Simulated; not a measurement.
Timings for Ge2S5: PBE, RPA@PBE and more

Ge2S5 has 7 atoms, and is taken here with a charge of −1 and with spin multiplicity 2. A run at the RPA@PBE/def2-SVPD level (211 basis functions) needed 34 s, on 4 threads of an Intel Xeon at 2.5 GHz, building on an earlier run. Every run below took under five minutes.

Neighbour distances: Ge–S 2.31 to 2.52 Å, S–S 2.02 to 2.13 Å. Single points, computed with an electronic-structure code. Settings: unrestricted. Each one ran with 4 threads of an Intel Xeon at 2.5 GHz.

Method     Basis                      Energy (hartree)  Correlation energy (hartree)  Wall time  Notes
PBE-D4     def2-SVP (154 functions)   −6142.60705       –                             44 s       started from an earlier run
r²SCAN-D4  def2-SVP (154 functions)   −6143.92099       –                             28 s       no search from other starts; started from an earlier run
HF         STO-3G (81 functions)      −6069.39712       –                             11 s       no search from other starts
PBE0-D4    def2-SVP (154 functions)   −6142.84883       –                             25 s       no search from other starts; started from an earlier run
MP2        def2-SVPD (211 functions)  −6138.54961       −1.11944                      85 s       43 frozen orbitals; no search from other starts; started from an earlier run
RPA@PBE    def2-SVPD (211 functions)  −6139.07911       −1.76369                      34 s       43 frozen orbitals; no search from other starts; started from an earlier run

No ratio to PBE-D4/def2-SVP is drawn for the higher levels, since the runs differ in settings. The highest filled level lies above zero in at least one run, where the extra charge is then held only by the finite basis.

The RPA@PBE/def2-SVPD run was launched with:
    dft run in.yaml --threads 4 --pin off --events-out ev --progress --plain --max-ram 4787MiB

Times are wall-clock times, each measured once on a host shared with other jobs, which makes it rough. The program was a development build of December 2026, and later builds may differ in speed. Unless noted, its times include a search for a lower state from other starts. The results hold for the settings shown, and need not be converged.
